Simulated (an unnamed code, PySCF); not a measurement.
# C5H7F3N at 3 levels of theory: results, times and hardware

C5H7F3N (SMILES C=[N+](C)CC(F)=C(F)F) has 16 atoms, and is taken here with a charge of +1 and with spin multiplicity 1.

Neighbour distances: C–F 1.30 to 1.34 Å, C–N 1.27 to 1.46 Å, C–C 1.33 to 1.51 Å, C–H 1.08 to 1.10 Å. Single points, run with the unnamed code. Hardware for each run: 4 threads of an Intel Xeon 6975P-C (Granite Rapids).
- r²SCAN-D4 (def2-SVP, 161 functions; no search from other starts): 1.1 s; energy −548.01826 hartree
- HF (STO-3G, 52 functions): 0.18 s; energy −538.71549 hartree

No ratio is drawn from the two times, since the runs differ in settings.

Another geometry was used too. Neighbour distances: C–F 1.29 to 1.33 Å, C–N 1.28 to 1.49 Å, C–C 1.34 to 1.48 Å, C–H 1.09 to 1.10 Å. TDDFT calculation with polarisability, run with PySCF 2.14.0 (with in-house routines). Settings: def2-SVPD (245 functions); density fitting; continuum solvent, methanol; PBE0 (6 singlets). Result: lowest singlet excitation 4.24 eV, HOMO–LUMO gap 5.27 eV.

The r²SCAN-D4/def2-SVP run was launched with `dft run input.yaml --threads 4 --pin off --max-ram 7830MiB --events-out events.jsonl --progress --plain --runs-dir runs`.

Times are wall-clock times, each measured once on a shared host, where other jobs can slow it. The times of the unnamed code are those of a development build of December 2026. Unless noted, its times include a search for a lower state from other starts. Results belong to these settings; their convergence is not shown here.
